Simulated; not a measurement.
How long does CCSD(T) take for C2H5GaSi?

C2H5GaSi (SMILES C#C[SiH2][GaH2]) has 9 atoms, and is taken here as neutral and with spin multiplicity 1. A run at the CCSD(T)/def2-TZVPP level (222 basis functions) needed 2.7 min, on 2 threads of an Arm Neoverse V1. Every run below took under five minutes.

Neighbour distances include: Ga–Si 2.42 Å, Si–C 1.83 Å, C–C 1.21 Å, Ga–H 1.57 Å. Single points, run with an electronic-structure code. Each run used 2 threads of an Arm Neoverse V1.

Method      Basis                       Energy (hartree)  Correlation energy (hartree)  HOMO–LUMO gap (eV)  Wall time  Notes
LDA         def2-TZVPP (222 functions)  −2288.57325       –                             3.19                1.9 s
revPBE-D4   def2-TZVPP (222 functions)  −2293.31846       –                             3.39                3.3 s
B97M-V      def2-TZVPP (222 functions)  −2293.08470       –                             3.63                15 s
r²SCAN      def2-TZVPP (222 functions)  −2309.08159       –                             –                   3.6 s      scalar-relativistic
HF          6-31G* (88 functions)       −2290.45095       –                             –                   0.90 s
HSE06-D4    def2-TZVPP (222 functions)  −2293.03578       –                             4.42                6.0 s
PBE0-D4     def2-TZVPP (222 functions)  −2293.04824       –                             5.18                5.5 s
r²SCAN0-D4  def2-TZVPP (222 functions)  −2293.39348       –                             5.45                8.0 s
B2PLYP      def2-TZVPP (222 functions)  −2292.96435       –                             –                   9.5 s      16 frozen orbitals
MP2         def2-QZVPP (423 functions)  −2291.77545       −0.92756                      –                   35 s       16 frozen orbitals
RPA@PBE     def2-TZVPP (222 functions)  −2291.82863       −1.09738                      –                   8.0 s      16 frozen orbitals
CCSD(T)     def2-TZVPP (222 functions)  −2291.51139       −0.71606                      –                   2.7 min    16 frozen orbitals

At the same numerical settings on the same kind of machine, B2PLYP/def2-TZVPP took about 5.0 times as long as LDA/def2-TZVPP, RPA@PBE/def2-TZVPP about 4.2 times and CCSD(T)/def2-TZVPP about 85 times. No ratio to LDA/def2-TZVPP is drawn for r²SCAN/def2-TZVPP or MP2/def2-QZVPP, since the runs differ in settings.

The CCSD(T)/def2-TZVPP run was launched with:
    dft run in.yaml --threads 2 --pin off --events-out ev --progress --plain --max-ram 4352MiB

Each time is the wall time of a single run on a shared host, where other jobs can slow it. The times of the program are those of a development build of December 2026. Unless noted, its times include a search for a lower state from other starts. The results hold for the settings shown, and need not be converged.
